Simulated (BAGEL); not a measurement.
C4H4S at 3 levels of theory: results, times and hardware

C4H4S (SMILES C#CCC=S) has 9 atoms, and is taken here as neutral and with spin multiplicity 1. A run at the B3LYP/6-31G* level (82 basis functions) finished in 9.3 s in BAGEL, on 1 thread of an Arm Neoverse V1.

Neighbour distances: C–S 1.61 Å, C–C 1.20 to 1.49 Å, C–H 1.05 to 1.10 Å. Single points, run with BAGEL 1.2.2. Settings: 6-31G* (82 functions); density fitting with qzvpp-jkfit. Each run used 1 thread of an Arm Neoverse V1.

Method  Energy (hartree)  HOMO–LUMO gap (eV)  Dipole (D)  Wall time
HF      −551.21325        10.96               2.44        1.7 s
B3LYP   −552.91166        3.87                1.99        9.3 s
PBE0    −552.56338        4.31                2.01        9.0 s

No ratio to HF is drawn for B3LYP or PBE0, because of a very short run.

The B3LYP run was launched with:
    BAGEL_NUM_THREADS=1 BAGEL input.json > input.out

Each time is the wall time of a single run on a shared host, where other jobs can slow it. Results belong to these settings; their convergence is not shown here.
